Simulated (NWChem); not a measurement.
# CHClF4Si: results and run times by method

CHClF4Si (SMILES F[SiH](Cl)C(F)(F)F) has 8 atoms, and is taken here as neutral and with spin multiplicity 1. A run at the PBE0/def2-SVP level (111 basis functions) took 37 s in NWChem, on 1 thread of an Intel Xeon Platinum 8259CL (Cascade Lake). Every run below took under a minute.

Neighbour distances include: Si–Cl 2.02 Å, Si–F 1.58 Å, Si–C 1.93 Å, C–F 1.34 Å. Single points with forces, run with NWChem 7.3.0. Each run used 1 thread of an Intel Xeon Platinum 8259CL (Cascade Lake).

| Method | Basis | Energy (hartree) | HOMO–LUMO gap (eV) | Dipole (D) | Wall time |
| --- | --- | --- | --- | --- | --- |
| PBE | pcseg-1 (111 functions) | −1187.01944 | 7.05 | 1.45 | 49 s |
| HF | def2-SVP (111 functions) | −1184.16146 | 17.01 | 2.01 | 35 s |
| PBE0 | def2-SVP (111 functions) | −1186.61491 | 9.60 | 1.55 | 37 s |

No ratio to PBE/pcseg-1 is drawn for PBE0/def2-SVP, since the runs differ in settings.

The PBE0/def2-SVP run was launched with `python run.py`.

Times are wall-clock times, each measured once on a shared host, where other jobs can slow it. The results hold for the settings shown, and need not be converged.
